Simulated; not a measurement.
# The cost of calculations on ZnH2SO

ZnH2SO has 5 atoms, and is taken here as neutral and with spin multiplicity 1. A geometry optimisation at the PBE0-D4/def2-TZVP level (128 basis functions) finished in 27 s, on 2 threads of an Arm Neoverse V1. Every run below took under a minute.

Neighbour distances at the start: Zn–S 2.75 Å, S–O 1.73 Å, S–H 1.37 Å, O–H 0.98 Å. Geometry optimisation, run with an electronic-structure code. Settings: def2-TZVP (128 functions). PBE0-D4 took 27 s on 2 threads of an Arm Neoverse V1. Result: energy −2253.56298 hartree, dipole 1.64 D.

Neighbour distances at the start: Zn–S 2.19 Å, S–O 1.70 Å, S–H 1.36 Å, O–H 0.96 Å. Geometry optimisation, computed with an electronic-structure code. Settings: def2-SVP (73 functions). PBE-D4 took 17 s on 2 threads of an Arm Neoverse V1. Result: energy −2253.00414 hartree, dipole 1.95 D.

The PBE0-D4/def2-TZVP run was launched with `dft run in.yaml --threads 2 --pin off --events-out ev --progress --plain --max-ram 4352MiB`.

Each time is the wall time of a single run on a shared host, where other jobs can slow it. The times of the program are those of a development build of December 2026. Unless noted, its times include a search for a lower state from other starts. Results belong to these settings; their convergence is not shown here.
